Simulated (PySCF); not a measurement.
# How long does PBE0 take for C4H3NO?

C4H3NO (SMILES C=CC(=O)C#N) has 9 atoms, and is taken here as neutral and with spin multiplicity 1. An NMR calculation at the PBE0/pcSseg-2 level (258 basis functions) finished in 45 s in PySCF, on 1 thread of an Arm Neoverse N1. Every run below took under a minute.

Neighbour distances: C–O 1.20 Å, C–N 1.15 Å, C–C 1.33 to 1.48 Å, C–H 1.08 Å. NMR calculations, run with PySCF 2.14.0 (with in-house routines). Settings: pcSseg-2 (258 functions); density fitting. Each run used 1 thread of an Arm Neoverse N1.
- KT3: 56 s; mean C shielding 47.5 ppm, mean H shielding 25.05 ppm, HOMO–LUMO gap 3.19 eV
- B97-2: 40 s; mean C shielding 40.4 ppm, mean H shielding 24.82 ppm, HOMO–LUMO gap 5.24 eV
- PBE0 (also field gradients): 45 s; mean C shielding 38.0 ppm, mean H shielding 24.64 ppm, HOMO–LUMO gap 5.59 eV
- ωB97X-D: 52 s; mean C shielding 37.0 ppm, mean H shielding 24.74 ppm, HOMO–LUMO gap 9.34 eV

On like hardware and at like settings, ωB97X-D took about as long as KT3. No ratio to KT3 is drawn for PBE0, since the runs differ in settings.

Each time is the wall time of a single run on a host shared with other jobs, which makes it rough. The results hold for the settings shown, and need not be converged.
